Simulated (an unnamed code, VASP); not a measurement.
# PtHg2S4: results and run times by method

The system is a crystal of composition PtHg2S4. A relaxation of cell and atoms at the r²SCAN+rVV10 level (7 atoms, 4×4×8 k mesh) finished in 2.4 min in the unnamed code, on 4 threads of an Arm Neoverse V1.

Starting cell: 7 atoms, space group P4/mmm, edges of 7.156, 7.156 and 2.888 Å, angles of 90°, 21.12 Å³ per atom. Relaxation of cell and atoms, computed with the unnamed code. Settings: plane waves to 500 eV with PAW; a 4×4×8 k mesh; no spin polarisation. r²SCAN+rVV10 took 2.4 min on 4 threads of an Arm Neoverse V1. Result: relaxed volume 22.66 Å³/atom, no gap.

The cell is the same as at the start above. Single point with forces and stress, run with VASP 6.6.1. Settings: plane waves to 500 eV with PAW (Hg, Pt, S); a 4×4×6 k mesh; no spin polarisation; PBEsol. Result: no gap, pressure 0.2 GPa, largest force 0.027 eV/Å.

The r²SCAN+rVV10 run was launched with `dft run input.yaml --threads 4 --pin off --max-ram 4608MiB --backend cpu --events-out ev --progress --plain --runs-dir out`.

Times are wall-clock times, each measured once on a host shared with other jobs, which makes it rough. The unnamed code was a development build of December 2026, and later builds may differ in speed. Results belong to these settings; their convergence is not shown here.
